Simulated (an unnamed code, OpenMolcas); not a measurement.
# What CCSD(T) cost for CH3BN2

CH3BN2 (SMILES BN=C=N) has 7 atoms, and is taken here as neutral and with spin multiplicity 1. A run at the CCSD(T)/def2-TZVPP level (166 basis functions) needed 21 s in the unnamed code, on 2 threads of an Arm Neoverse V2.

Neighbour distances: C–N 1.20 to 1.22 Å, B–N 1.39 Å, N–H 1.01 Å, B–H 1.20 Å. Single points, run with the unnamed code. Hardware for each run: 2 threads of an Arm Neoverse V2.

| Method | Basis | Energy (hartree) | Correlation energy (hartree) | HOMO–LUMO gap (eV) | Dipole (D) | Wall time | Notes |
| --- | --- | --- | --- | --- | --- | --- | --- |
| LDA | def2-TZVPP (166 functions) | −172.79361 | – | 4.10 | – | 0.70 s |  |
| revPBE-D4 | def2-TZVPP (166 functions) | −174.29473 | – | 4.34 | – | 1.1 s |  |
| B97M-V | def2-TZVPP (166 functions) | −174.32044 | – | 4.92 | – | 4.9 s |  |
| r²SCAN-D4 | def2-TZVPP (166 functions) | −174.22709 | – | 4.85 | 1.56 | 2.5 s | also forces |
| HSE06-D4 | def2-TZVPP (166 functions) | −174.10697 | – | 5.73 | – | 1.6 s |  |
| PBE0-D4 | def2-TZVPP (166 functions) | −174.11638 | – | 6.51 | – | 1.4 s |  |
| r²SCANh-D4 | def2-TZVPP (166 functions) | −174.21574 | – | 5.66 | – | 2.6 s |  |
| B2PLYP | def2-TZVPP (166 functions) | −174.18524 | – | – | – | 2.4 s | 4 frozen orbitals |
| MP2 | def2-QZVPP (318 functions) | −173.95620 | −0.68543 | – | – | 8.0 s | 4 frozen orbitals |
| RPA@PBE | def2-TZVPP (166 functions) | −174.24866 | −1.03066 | – | – | 2.7 s | 4 frozen orbitals |
| CCSD(T) | def2-TZVPP (166 functions) | −173.95226 | −0.68924 | – | – | 21 s | 4 frozen orbitals |

With matching settings and hardware, B2PLYP/def2-TZVPP took about 2.1 times as long as revPBE-D4/def2-TZVPP, RPA@PBE/def2-TZVPP about 2.3 times and CCSD(T)/def2-TZVPP about 18 times. No ratio to revPBE-D4/def2-TZVPP is drawn for r²SCAN-D4/def2-TZVPP or MP2/def2-QZVPP, since the runs differ in settings.

Another geometry was used too. Neighbour distances: C–N 1.19 to 1.21 Å, B–N 1.37 Å, N–H 1.00 Å, B–H 1.17 Å. Single points with forces, computed with OpenMolcas 26.06. Each run used 1 thread of an Arm Neoverse V1.

| Method | Basis | Energy (hartree) | Correlation energy (hartree) | HOMO–LUMO gap (eV) | Dipole (D) | Notes |
| --- | --- | --- | --- | --- | --- | --- |
| PBE | cc-pVDZ (71 functions) | −174.04310 | – | 4.18 | 2.01 |  |
| HF | def2-SVP (71 functions) | −173.05906 | – | 13.31 | 1.85 |  |
| PBE0 | def2-SVP (71 functions) | −173.91558 | – | 6.45 | 1.94 |  |
| MP2 | ANO-S-VDZP (71 functions) | −173.72899 | −0.51244 | – | – | 4 frozen orbitals |

The CCSD(T)/def2-TZVPP run was launched with `dft run in.yaml --threads 2 --pin off --events-out ev --progress --plain --max-ram 4352MiB`.

Times are wall-clock times, each measured once on a shared host, where other jobs can slow it. The times of the unnamed code are those of a development build of December 2026. Unless noted, its times include a search for a lower state from other starts. Results belong to these settings; their convergence is not shown here.
